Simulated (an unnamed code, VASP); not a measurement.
# AlSi62: results and run times by method

The system is a supercell of composition AlSi62. A run at the HSE06 level (63 atoms, 1×1×1 shifted k mesh) took 41 s in the unnamed code, on one NVIDIA H100 GPU and 4 threads of an AMD EPYC 7R13 (Zen 3).

Cell: 63 atoms, edges of 10.866 Å, angles of 90°, 20.36 Å³ per atom. Single point with forces, populations and analysis of states, computed with the unnamed code. Settings: plane waves to 420 eV with PAW; a 1×1×1 shifted k mesh; spin-polarised; symmetry off. HSE06 took 41 s on one NVIDIA H100 GPU and 4 threads of an AMD EPYC 7R13 (Zen 3). Result: largest force 0.203 eV/Å.

At one k point in this cell, the results of HSE06 may be off.

Another structure of this composition, at the start: 63 atoms, edges of 10.860 Å, angles of 90°, 20.33 Å³ per atom. Relaxation of the atoms, run with VASP 6.6.1. Further output: populations. Settings: plane waves to 520 eV with PAW (Al, Si); a 1×1×1 k mesh; spin-polarised; PBE. Result: net moment 0.94 μB.

The HSE06 run was launched with `dft run in.yaml --threads 4 --pin off --max-ram 42750MiB --runs-dir r --events-out ev --progress --plain --backend cuda --devices 0, --max-vram 37GiB`.

Times are wall-clock times, each measured once on a shared host, where other jobs can slow it. Other jobs may have used the GPU too. The unnamed code was a development build of December 2026, and later builds may differ in speed. With spin, its times can include a search for a lower state. Results belong to these settings; their convergence is not shown here.
